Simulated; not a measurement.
# What PBE and r²SCAN cost for Pb4Bi

The system is a crystal of composition Pb4Bi. A relaxation of cell and atoms at the r²SCAN level (5 atoms, 12×12×12 k mesh) needed 8.4 min, on 1 thread of an Intel Xeon Platinum 8488C (Sapphire Rapids).

Starting cell: 5 atoms, space group R-3m, edges of 14.471 Å, angles of 14.2°, 31.94 Å³ per atom. Relaxations of cell and atoms, run with an electronic-structure code. Settings: a 12×12×12 k mesh; no spin polarisation.

| Method | Basis | Relaxed volume (Å³/atom) | Gap (eV) | Wall time | Hardware | Notes |
| --- | --- | --- | --- | --- | --- | --- |
| PBE | PAW, 420 eV | 32.03 | none | 66 s | 4 threads, Arm Neoverse V2 |  |
| r²SCAN | PAW, 500 eV | 31.29 | none | 8.4 min | 1 thread, Intel Xeon Platinum 8488C (Sapphire Rapids) | also fields on a grid |

No cost ratio is given, since the runs differ in hardware and settings.

The r²SCAN run was launched with `dft run input.yaml --threads 1 --pin off --max-ram 2560MiB --backend cpu --events-out ev --progress --plain --runs-dir out`.

Each time is the wall time of a single run on a host shared with other jobs, which makes it rough. The program was a development build of December 2026, and later builds may differ in speed. Results belong to these settings; their convergence is not shown here.
